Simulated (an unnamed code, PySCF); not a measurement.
# How long does CCSD(T) take for C3H10BGeN?

C3H10BGeN (SMILES N[B]1CC[CH2][GeH2]1) has 16 atoms, and is taken here as neutral and with spin multiplicity 1. A run at the CCSD(T)/def2-SVP level (152 basis functions) took 44 s in the unnamed code, on 4 threads of an Arm Neoverse V1.

Neighbour distances include: Ge–C 2.00 Å, B–Ge 2.08 Å, C–C 1.54 to 1.55 Å, B–N 1.39 Å. Single points, computed with the unnamed code. Each one ran with 4 threads of an Arm Neoverse V1.

| Method | Basis | Energy (hartree) | Correlation energy (hartree) | HOMO–LUMO gap (eV) | Dipole (D) | Wall time | Notes |
| --- | --- | --- | --- | --- | --- | --- | --- |
| PBE0 | def2-SVPD (218 functions) | −2276.09317 | – | 6.70 | 2.30 | 7.2 s | also forces |
| MP2 | def2-TZVPP (343 functions) | −2275.13145 | −1.09144 | – | – | 11 s | 14 frozen orbitals |
| CCSD(T) | def2-SVP (152 functions) | −2274.56077 | −1.00154 | – | – | 44 s | 14 frozen orbitals |

No ratio to PBE0/def2-SVPD is drawn for MP2/def2-TZVPP or CCSD(T)/def2-SVP, since the runs differ in settings.

Another geometry was used too. Neighbour distances include: Ge–C 1.99 Å, B–Ge 2.02 Å, C–C 1.53 to 1.54 Å, B–N 1.38 Å. Single point, computed with the unnamed code. Settings: def2-SVP (152 functions); no search from other starts. r²SCAN-D4 took 2.5 s on 4 threads of an Arm Neoverse V1. Result: energy −2276.45096 hartree.

Another geometry was used too. Neighbour distances include: Ge–C 1.99 Å, B–Ge 2.03 Å, B–N 1.45 Å, C–C 1.53 to 1.54 Å. The geometry need not be a minimum. Single point, run with PySCF 2.14.0 (with in-house routines). Settings: pcSseg-1 (176 functions); density fitting; BP86. Result: energy −2276.96693 hartree, HOMO–LUMO gap 2.43 eV, dipole 2.54 D.

The CCSD(T)/def2-SVP run was launched with `dft run input.yaml --threads 4 --pin off --max-ram 7830MiB --events-out events.jsonl --progress --plain --runs-dir runs`.

Times are wall-clock times, each measured once on a host shared with other jobs, which makes it rough. The times of the unnamed code are those of a development build of December 2026. Unless noted, its times include a search for a lower state from other starts. Results belong to these settings; their convergence is not shown here.
